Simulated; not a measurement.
C2H2AlP at 2 levels of theory: results, times and hardware

C2H2AlP (SMILES [AlH2][C]C#P) has 6 atoms, and is taken here as neutral and with spin multiplicity 3, which need not be its ground state. A run at the r²SCAN-D4/def2-SVP level (74 basis functions) finished in 3.9 s, on 1 thread of an Arm Neoverse V1. Every run below took under ten seconds.

Neighbour distances: C–P 1.67 Å, Al–C 1.94 Å, C–C 1.25 Å, Al–H 1.55 Å. Single points, computed with an electronic-structure code. Settings: unrestricted. Hardware for each run: 1 thread of an Arm Neoverse V1.

Method     Basis                    Energy (hartree)  Wall time  Notes
r²SCAN-D4  def2-SVP (74 functions)  −660.74560        3.9 s      no search from other starts
HF         STO-3G (30 functions)    −651.84005        0.30 s

No ratio is drawn from the two times, since the runs differ in settings. ⟨S²⟩ of the unrestricted determinant reaches 2.51, against 2.00 for a pure spin state.

The r²SCAN-D4/def2-SVP run was launched with:
    dft run input.yaml --threads 1 --pin off --max-ram 2610MiB --events-out events.jsonl --progress --plain --runs-dir runs

Times are wall-clock times, each measured once on a shared host, where other jobs can slow it. The program was a development build of December 2026, and later builds may differ in speed. Unless noted, its times include a search for a lower state from other starts. The results hold for the settings shown, and need not be converged.
